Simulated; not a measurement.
# Timings for AlSi3H6F: HF and r²SCAN

AlSi3H6F has 11 atoms, and is taken here as neutral and with spin multiplicity 1. A run at the r²SCAN-D4/def2-SVP level (116 basis functions) needed 1.4 s, on 2 threads of an Intel Xeon 6975P-C (Granite Rapids). Every run below took under ten seconds.

Neighbour distances include: Si–Si 2.23 to 2.42 Å, Al–Si 2.48 to 2.83 Å, Al–F 1.67 Å, Si–H 1.48 to 1.50 Å. Single points, computed with an electronic-structure code. Each one ran with 2 threads of an Intel Xeon 6975P-C (Granite Rapids).

| Method | Basis | Energy (hartree) | HOMO–LUMO gap (eV) | Wall time | Notes |
| --- | --- | --- | --- | --- | --- |
| r²SCAN-D4 | def2-SVP (116 functions) | −1213.72127 | 1.92 | 1.4 s | no search from other starts |
| HF | STO-3G (47 functions) | −1197.17877 | – | 0.20 s |  |

No cost ratio is given, since the runs differ in settings.

The r²SCAN-D4/def2-SVP run was launched with `dft run input.yaml --threads 2 --pin off --max-ram 4350MiB --events-out events.jsonl --progress --plain --runs-dir runs`.

Times are wall-clock times, each measured once on a host shared with other jobs, which makes it rough. The program was a development build of December 2026, and later builds may differ in speed. Unless noted, its times include a search for a lower state from other starts. The results hold for the settings shown, and need not be converged.
